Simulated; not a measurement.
The cost of calculations on Al2NH4O

Al2NH4O has 8 atoms, and is taken here with a charge of −1 and with spin multiplicity 1. A run at the r²SCAN-D4/def2-SVPD level (123 basis functions) finished in 0.96 s, on 2 threads of an Intel Xeon 6975P-C (Granite Rapids). Every run below took under ten seconds.

Neighbour distances include: Al–Al 2.76 Å, Al–O 1.58 Å, Al–N 1.81 to 1.83 Å, Al–H 1.60 to 1.76 Å. Single points, run with an electronic-structure code. Each run used 2 threads of an Intel Xeon 6975P-C (Granite Rapids).

Method     Basis                      Energy (hartree)  HOMO–LUMO gap (eV)  Wall time  Notes
r²SCAN-D4  def2-SVPD (123 functions)  −617.00182        4.07                0.96 s     no search from other starts
HF         STO-3G (32 functions)      −607.75780        –                   0.08 s

No ratio is drawn from the two times, since the runs differ in settings.

The r²SCAN-D4/def2-SVPD run was launched with:
    dft run input.yaml --threads 2 --pin off --max-ram 4350MiB --events-out events.jsonl --progress --plain --runs-dir runs

Each time is the wall time of a single run on a host shared with other jobs, which makes it rough. The times of the program are those of a development build of December 2026. Unless noted, its times include a search for a lower state from other starts. Results belong to these settings; their convergence is not shown here.
